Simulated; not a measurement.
# Timings for Zr2SnC: PBE and r²SCAN

The system is a crystal of composition Zr2SnC. A relaxation of cell and atoms at the r²SCAN level (8 atoms, 12×12×4 k mesh) finished in 5.8 min, on 1 thread of an Arm Neoverse N1. Every run below took under ten minutes.

Starting cell: 8 atoms, space group P6_3/mmc, edges of 3.377, 3.377 and 14.655 Å, angles of 90°, 90° and 120°, 18.09 Å³ per atom. Relaxations of cell and atoms, run with an electronic-structure code. Settings: a 12×12×4 k mesh; no spin polarisation.
- PBE (plane waves to 420 eV with PAW): 94 s on 1 thread of an Arm Neoverse V1; relaxed volume 18.16 Å³/atom, no gap
- r²SCAN (plane waves to 500 eV with PAW): 5.8 min on 1 thread of an Arm Neoverse N1; relaxed volume 18.09 Å³/atom, no gap

No ratio is drawn from the two times, since the runs differ in hardware and settings.

The r²SCAN run was launched with `dft run input.yaml --threads 1 --pin off --max-ram 2560MiB --backend cpu --events-out ev --progress --plain --runs-dir out`.

Times are wall-clock times, each measured once on a shared host, where other jobs can slow it. The times of the program are those of a development build of December 2026. Results belong to these settings; their convergence is not shown here.
